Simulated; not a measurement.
The cost of calculations on CuAlH4SO

CuAlH4SO has 8 atoms, and is taken here as neutral and with spin multiplicity 1. A run at the r²SCAN-D4/def2-SVP level (101 basis functions) finished in 1.7 s, on 2 threads of an Intel Xeon at 2.7 GHz. Every run below took under ten seconds.

Neighbour distances include: Cu–Al 2.49 Å, Cu–O 1.89 Å, Al–S 2.19 Å, Al–O 1.70 Å. Single points, run with an electronic-structure code. Each run used 2 threads of an Intel Xeon at 2.7 GHz.

Method     Basis                     Energy (hartree)  Wall time  Notes
r²SCAN-D4  def2-SVP (101 functions)  −2358.25576       1.7 s      no search from other starts
HF         STO-3G (45 functions)     −2328.69257       1.4 s

No ratio is drawn from the two times, since the runs differ in settings.

The r²SCAN-D4/def2-SVP run was launched with:
    dft run input.yaml --threads 2 --pin off --max-ram 4350MiB --events-out events.jsonl --progress --plain --runs-dir runs

Times are wall-clock times, each measured once on a shared host, where other jobs can slow it. The times of the program are those of a development build of December 2026. Unless noted, its times include a search for a lower state from other starts. The results hold for the settings shown, and need not be converged.
